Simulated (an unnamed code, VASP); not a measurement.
Al3Bi2N at 3 levels of theory: results, times and hardware

The system is a crystal of composition Al3Bi2N. A run at the HSE06 level (6 atoms, 6×6×2 k mesh) needed 91 s in the unnamed code, on 4 threads of an Arm Neoverse N1.

Cell: 6 atoms, space group P3m1, edges of 3.959, 3.959 and 10.408 Å, angles of 90°, 90° and 120°, 23.55 Å³ per atom. Single points with forces and stress, computed with the unnamed code. Settings: plane waves to 420 eV with PAW; a 6×6×2 k mesh; no spin polarisation. Hardware for each run: 4 threads of an Arm Neoverse N1.

Method  Gap (eV)  Pressure (GPa)  Largest force (eV/Å)  Wall time  Notes
PBEsol  none      −0.6            0.235                 2.8 s
HSE06   none      −0.5            0.085                 91 s       also fields on a grid

No cost ratio is given, since the runs differ in settings.

The cell is the same as above. Single points with forces and stress, computed with VASP 6.6.1. Settings: a 6×6×2 k mesh; no spin polarisation. Hardware for each run: 1 MPI rank on an AMD EPYC (Zen 5).

Method  Basis                      Gap (eV)  Pressure (GPa)  Largest force (eV/Å)  Notes
PBEsol  PAW (Al, Bi_d, N), 600 eV  none      −0.6            0.256                 also fields on a grid
r²SCAN  PAW (Al, Bi_d, N), 660 eV  none      −0.2            0.032

The HSE06 run was launched with:
    dft run input.yaml --threads 4 --pin off --max-ram 4608MiB --backend cpu --events-out ev --progress --plain --runs-dir out

Times are wall-clock times, each measured once on a shared host, where other jobs can slow it. The unnamed code was a development build of December 2026, and later builds may differ in speed. The results hold for the settings shown, and need not be converged.
